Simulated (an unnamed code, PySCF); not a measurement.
C6H5F2N at 4 levels of theory: results, times and hardware

C6H5F2N (SMILES Nc1ccc(F)cc1F) has 14 atoms, and is taken here as neutral and with spin multiplicity 1. A run at the CCSD(T)/def2-SVP level (151 basis functions) needed 54 s in the unnamed code, on 4 threads of an Arm Neoverse V1.

Neighbour distances include: C–F 1.33 to 1.34 Å, C–N 1.38 Å, C–C 1.38 to 1.40 Å, N–H 1.01 Å. Single points, run with the unnamed code. Each one ran with 4 threads of an Arm Neoverse V1.

Method   Basis                       Energy (hartree)  Correlation energy (hartree)  Wall time  Notes
MP2      def2-TZVPP (349 functions)  −485.26411        −1.63633                      13 s       9 frozen orbitals
CCSD(T)  def2-SVP (151 functions)    −484.45040        −1.38922                      54 s       9 frozen orbitals

No ratio is drawn from the two times, since the runs differ in settings.

Another geometry was used too. Neighbour distances include: C–F 1.34 Å, C–N 1.38 Å, C–C 1.38 to 1.40 Å, N–H 1.01 Å. NMR calculation, run with PySCF 2.14.0 (with in-house routines). Settings: pcSseg-1 (178 functions); density fitting; PBE0. Result: mean C shielding 51.8 ppm, mean H shielding 25.99 ppm, HOMO–LUMO gap 5.62 eV.

Another geometry was used too. Neighbour distances include: C–F 1.35 to 1.36 Å, C–N 1.37 Å, C–C 1.38 to 1.40 Å, N–H 1.01 Å. Single point, computed with the unnamed code. Settings: def2-SVP (151 functions); no search from other starts. r²SCAN-D4 took 2.4 s on 4 threads of an Arm Neoverse V1. Result: energy −485.47262 hartree.

The CCSD(T)/def2-SVP run was launched with:
    dft run input.yaml --threads 4 --pin off --max-ram 7830MiB --events-out events.jsonl --progress --plain --runs-dir runs

Times are wall-clock times, each measured once on a shared host, where other jobs can slow it. The unnamed code was a development build of December 2026, and later builds may differ in speed. Unless noted, its times include a search for a lower state from other starts. The results hold for the settings shown, and need not be converged.
